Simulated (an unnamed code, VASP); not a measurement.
# BaSrN at 3 levels of theory: results, times and hardware

The system is a slab of composition BaSrN. A run at the HSE06-D3(BJ) level (3 atoms, 6×6×1 k mesh) needed 9.9 min in the unnamed code, on 1 thread of an Intel Xeon 6975P-C (Granite Rapids).

Starting cell: 3 atoms, edges of 3.885, 3.885 and 31.758 Å, angles of 90°, 90° and 120°. Relaxation of the atoms and part of the cell, run with the unnamed code. Settings: plane waves to 420 eV with PAW; a 12×12×1 k mesh; no spin polarisation. PBE-D3(BJ) took 2.3 min on 1 thread of an Arm Neoverse V1. Result: no gap.

Another structure of this composition: 3 atoms, edges of 3.887, 3.887 and 31.758 Å, angles of 90°, 90° and 120°. Single point with forces and stress, run with VASP 6.6.1. Settings: plane waves to 580 eV with PAW (Ba_sv, N, Sr_sv); a 12×12×1 k mesh; no spin polarisation; r²SCAN with 1 MPI rank on an AMD EPYC 7R13 (Zen 3). Result: no gap, largest force 0.169 eV/Å.

The cell is the same as just above. Single point with forces, stress, bands on a path, populations and fields on a grid, run with the unnamed code. Settings: plane waves to 420 eV with PAW; a 6×6×1 k mesh; no spin polarisation. HSE06-D3(BJ) took 9.9 min on 1 thread of an Intel Xeon 6975P-C (Granite Rapids). Result: no gap, largest force 0.242 eV/Å.

The HSE06-D3(BJ) run was launched with `dft run input.yaml --threads 1 --pin off --max-ram 3072MiB --backend cpu --events-out ev --progress --plain --runs-dir out`.

Each time is the wall time of a single run on a shared host, where other jobs can slow it. The unnamed code was a development build of December 2026, and later builds may differ in speed. The results hold for the settings shown, and need not be converged.
